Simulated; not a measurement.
Timings for C6H7In: HF and r²SCAN

C6H7In has 14 atoms, and is taken here as neutral and with spin multiplicity 1. A run at the r²SCAN-D4/def2-SVP level (145 basis functions) took 3.9 s, on 2 threads of an Arm Neoverse V2.

Neighbour distances: C–C 1.21 to 1.44 Å, C–H 1.05 to 1.09 Å. No bond of normal length joins C6H6, In and H, which come within 2.20 Å. Single points, computed with an electronic-structure code. Each run used 2 threads of an Arm Neoverse V2.

Method     Basis                     Energy (hartree)  HOMO–LUMO gap (eV)  Wall time  Notes
r²SCAN-D4  def2-SVP (145 functions)  −422.59448        1.82                3.9 s      no search from other starts; core potential
HF         STO-3G (64 functions)     −5911.07575       –                   0.71 s

No ratio is drawn from the two times, since the runs differ in settings.

The r²SCAN-D4/def2-SVP run was launched with:
    dft run input.yaml --threads 2 --pin off --max-ram 6090MiB --events-out events.jsonl --progress --plain --runs-dir runs

Times are wall-clock times, each measured once on a host shared with other jobs, which makes it rough. The times of the program are those of a development build of December 2026. Unless noted, its times include a search for a lower state from other starts. Results belong to these settings; their convergence is not shown here.
